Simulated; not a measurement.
How long does CCSD(T) take for CH4ClInSe?

CH4ClInSe (SMILES [CH3][In]([Cl])[SeH]) has 8 atoms, and is taken here as neutral and with spin multiplicity 1. A run at the CCSD(T)/def2-TZVPP level (227 basis functions) needed 3.6 min, on 4 threads of an Arm Neoverse V1. Every run below took under five minutes.

Neighbour distances include: In–Se 2.49 Å, In–Cl 2.34 Å, In–C 2.13 Å, Se–H 1.47 Å. Single points, run with an electronic-structure code. Settings: core potential. Hardware for each run: 4 threads of an Arm Neoverse V1.

Method     Basis                       Energy (hartree)  Correlation energy (hartree)  HOMO–LUMO gap (eV)  Dipole (D)  Wall time  Notes
LDA        def2-TZVPP (227 functions)  −3086.91162       –                             3.91                –           1.4 s
BLYP-D4    def2-TZVPP (227 functions)  −3092.50316       –                             3.90                –           2.2 s
B97M-V     def2-TZVPP (227 functions)  −3091.97373       –                             4.52                –           11 s
r²SCAN-D4  def2-TZVPP (227 functions)  −3092.53616       –                             4.53                2.70        6.0 s      also forces
HSE06-D4   def2-TZVPP (227 functions)  −3092.04100       –                             5.22                –           4.1 s
PBE0-D4    def2-TZVPP (227 functions)  −3092.04976       –                             5.98                –           4.0 s
ωB97X-V    def2-TZVPP (227 functions)  −3092.20660       –                             10.07               –           9.0 s
PBE-QIDH   def2-TZVPP (227 functions)  −3091.43536       –                             –                   –           6.5 s      19 frozen orbitals
MP2        def2-QZVPP (418 functions)  −3090.39279       −1.44776                      –                   –           25 s       19 frozen orbitals
RPA@PBE    def2-TZVPP (227 functions)  −3090.24638       −1.42647                      –                   –           5.5 s      19 frozen orbitals
CCSD(T)    def2-TZVPP (227 functions)  −3089.87015       −0.98834                      –                   –           3.6 min    19 frozen orbitals

On like hardware and at like settings, PBE-QIDH/def2-TZVPP took about 4.8 times as long as LDA/def2-TZVPP, RPA@PBE/def2-TZVPP about 4.1 times and CCSD(T)/def2-TZVPP about 160 times. No ratio to LDA/def2-TZVPP is drawn for r²SCAN-D4/def2-TZVPP or MP2/def2-QZVPP, since the runs differ in settings.

The CCSD(T)/def2-TZVPP run was launched with:
    dft run in.yaml --threads 4 --pin off --events-out ev --progress --plain --max-ram 10444MiB

Times are wall-clock times, each measured once on a shared host, where other jobs can slow it. The times of the program are those of a development build of December 2026. Unless noted, its times include a search for a lower state from other starts. The results hold for the settings shown, and need not be converged.
